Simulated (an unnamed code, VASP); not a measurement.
# How long does r²SCAN take for Sr2TiFeO6?

The system is a crystal of composition Sr2TiFeO6. A run at the r²SCAN level (10 atoms, 7×7×7 k mesh) took 11 min in VASP, with 1 MPI rank on an Intel Xeon Platinum 8259CL (Cascade Lake).

Starting cell: 10 atoms, space group Fm-3m, edges of 5.456 Å, angles of 60°, 11.49 Å³ per atom. Relaxation of cell and atoms, run with the unnamed code. Further output: populations. Settings: plane waves to 420 eV with PAW; an 8×8×8 k mesh; spin-polarised PBE. Result: relaxed volume 11.48 Å³/atom, no gap, net moment 2.00 μB.

Another cell: 10 atoms, space group Fm-3m, edges of 5.627 Å, angles of 60°, 12.60 Å³ per atom. Single point with populations, run with VASP 6.6.1. Settings: plane waves to 520 eV with PAW (Fe, O, Sr_sv, Ti_sv); a 7×7×7 k mesh; no spin polarisation. r²SCAN took 11 min with 1 MPI rank on an Intel Xeon Platinum 8259CL (Cascade Lake). Result: no gap, pressure −15.9 GPa.

The time of r²SCAN includes a first step with PBE, which took 2.3 min.

Each step of the r²SCAN run was launched with `mpirun -np 1 vasp_std > vasp.out`.

Each time is the wall time of a single run on a shared host, where other jobs can slow it. The unnamed code was a development build of December 2026. The results hold for the settings shown, and need not be converged.
